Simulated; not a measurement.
# What PBE and CCSD(T) cost for HSeF

HSeF has 3 atoms, and is taken here as neutral and with spin multiplicity 3, which need not be its ground state. A run at the CCSD(T)/def2-QZVPP level (176 basis functions) needed 7.4 min, on 1 thread of an Arm Neoverse V1. Every run below took under ten minutes.

Neighbour distances: Se–F 2.02 Å, Se–H 1.47 Å. Single points, run with an electronic-structure code. Settings: def2-QZVPP (176 functions). Each run used 1 thread of an Arm Neoverse V1.

| Method | Energy (hartree) | Correlation energy (hartree) | Wall time | Notes |
| --- | --- | --- | --- | --- |
| BLYP | −2502.04972 | – | 9.0 s | unrestricted |
| PBE | −2501.55951 | – | 8.5 s | unrestricted |
| B97M-V | −2501.52394 | – | 18 s | unrestricted |
| r²SCAN | −2501.95213 | – | 9.5 s | unrestricted |
| HF | −2499.86783 | – | 4.8 s | unrestricted |
| B3LYP | −2502.04333 | – | 6.5 s | unrestricted |
| PBE0 | −2501.62117 | – | 7.0 s | unrestricted |
| ωB97M-V | −2501.83327 | – | 21 s | unrestricted |
| B2PLYP | −2501.54084 | – | 13 s | 15 frozen orbitals; unrestricted |
| CCSD(T) | −2500.33330 | −0.47699 | 7.4 min | 15 frozen orbitals; restricted open-shell |

No ratio to PBE is drawn for the higher levels, because of different settings or searches for a lower state.

The CCSD(T) run was launched with `dft run in.yaml --threads 1 --pin off --events-out ev --progress --plain --max-ram 2393MiB`.

Times are wall-clock times, each measured once on a shared host, where other jobs can slow it. The times of the program are those of a development build of December 2026. Unless noted, its times include a search for a lower state from other starts. The results hold for the settings shown, and need not be converged.
